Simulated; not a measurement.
The cost of calculations on AgInS2

The system is a crystal of composition AgInS2. A run at the HSE06 level (4 atoms, 4×4×4 k mesh) finished in 64 s, on 2 threads of an Intel Xeon Platinum 8488C (Sapphire Rapids). Every run below took under five minutes.

Cell: 4 atoms, space group P-4m2, edges of 4.023, 4.023 and 6.070 Å, angles of 90°, 24.56 Å³ per atom. Single points with forces, stress and bands on a path, run with an electronic-structure code. Settings: no spin polarisation. Each run used 2 threads of an Intel Xeon Platinum 8488C (Sapphire Rapids).

Method  Basis        k mesh  Gap (eV)  Pressure (GPa)  Largest force (eV/Å)  Wall time  Notes
PBE     PAW, 420 eV  6×6×4   0.27      1.6             0.190                 5.6 s      also fields on a grid
r²SCAN  PAW, 500 eV  6×6×4   0.65      0.0             0.002                 6.7 s      also fields on a grid
HSE06   PAW, 420 eV  4×4×4   1.30      0.3             0.165                 64 s
PBE0    PAW, 420 eV  4×4×4   1.96      0.1             0.186                 62 s

No ratio to PBE is drawn for r²SCAN, HSE06 or PBE0, since the runs differ in settings.

The starting cell is the same as above. Relaxation of cell and atoms, computed with an electronic-structure code. Settings: plane waves to 420 eV with PAW; a 4×4×4 k mesh; no spin polarisation. HSE06 took 2.6 min on 2 threads of an Intel Xeon Platinum 8488C (Sapphire Rapids). Result: relaxed volume 24.76 Å³/atom, gap 1.33 eV.

Starting cell: 4 atoms, space group P-4m2, edges of 4.075, 4.075 and 6.070 Å, angles of 90°, 25.20 Å³ per atom. Relaxations of cell and atoms, run with an electronic-structure code. Settings: a 6×6×4 k mesh; no spin polarisation. Hardware for each run: 2 threads of an Intel Xeon Platinum 8488C (Sapphire Rapids).

Method  Basis        Relaxed volume (Å³/atom)  Gap (eV)  Wall time
PBEsol  PAW, 420 eV  23.81                     0.11      12 s
r²SCAN  PAW, 500 eV  24.56                     0.65      26 s

No ratio is drawn from the two times, since the runs differ in settings.

The HSE06 (single point) run was launched with:
    dft run input.yaml --threads 2 --pin off --max-ram 2211MiB --backend cpu --events-out ev --progress --plain --runs-dir out

Each time is the wall time of a single run on a shared host, where other jobs can slow it. The times of the program are those of a development build of December 2026. Gaps are read on the k mesh, which can miss the band edges. The results hold for the settings shown, and need not be converged.
